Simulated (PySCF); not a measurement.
# C5H4AlF3O3: results and run times by method

C5H4AlF3O3 (SMILES O=C(C1=C[O][AlH2-][O+]=C1)C(F)(F)F) has 16 atoms, and is taken here as neutral and with spin multiplicity 1. An NMR calculation at the PBE0/pcSseg-1 level (231 basis functions) finished in 46 s in PySCF, on 1 thread of an Arm Neoverse V2. Every run below took under five minutes.

Neighbour distances include: Al–O 1.88 Å, C–F 1.31 to 1.34 Å, C–O 1.21 to 1.26 Å, C–C 1.41 to 1.55 Å. NMR calculations, computed with PySCF 2.14.0 (with in-house routines). Settings: density fitting. Each run used 1 thread of an Arm Neoverse V2.

| Method | Basis | Mean C shielding (ppm) | Mean H shielding (ppm) | HOMO–LUMO gap (eV) | Wall time | Notes |
| --- | --- | --- | --- | --- | --- | --- |
| KT2 | pcSseg-2 (495 functions) | 24.2 | 24.25 | 2.93 | 3.0 min |  |
| PBE0 | pcSseg-1 (231 functions) | 19.9 | 24.53 | 5.29 | 46 s | continuum solvent, dichloromethane |

No cost ratio is given, since the runs differ in settings.

Times are wall-clock times, each measured once on a shared host, where other jobs can slow it. The results hold for the settings shown, and need not be converged.
